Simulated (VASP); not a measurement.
# Timings for Ca9Mg7O16: PBEsol and HSE06

The system is a periodic cell of composition Ca9Mg7O16. A run at the HSE06 level (64 atoms, 1×1×1 k mesh) needed 17 min in VASP, on one NVIDIA H100 GPU and 1 MPI rank on an AMD EPYC 7R13 (Zen 3).

Cell: 64 atoms, space group C222_1, edges of 9.114 Å, angles of 90°, 11.83 Å³ per atom. Single points with forces and stress, run with VASP 6.6.1. Settings: plane waves to 520 eV with PAW (Ca_sv, Mg, O); no spin polarisation.
- PBEsol (1×1×1 shifted mesh; symmetry off): 42 min with 1 MPI rank on an Intel Xeon Platinum 8375C (Ice Lake); gap 5.06 eV, pressure 0.3 GPa, largest force 0.060 eV/Å
- HSE06 (1×1×1 mesh; PRECFOCK = Fast): 17 min on one NVIDIA H100 GPU and 1 MPI rank on an AMD EPYC 7R13 (Zen 3); gap 5.82 eV, pressure 2.0 GPa, largest force 0.224 eV/Å

No ratio is drawn from the two times, since the runs differ in hardware and settings. The time of HSE06 includes a first step with PBE, which took 2.3 min. A busy host probably lengthened the run of PBEsol.

Each step of the HSE06 run was launched with `mpirun -np 1 vasp_gam > vasp.out`.

Times are wall-clock times, each measured once on a shared host, where other jobs can slow it. Other jobs may have used the GPU too. Gaps are read on the k mesh, which can miss the band edges. Results belong to these settings; their convergence is not shown here.
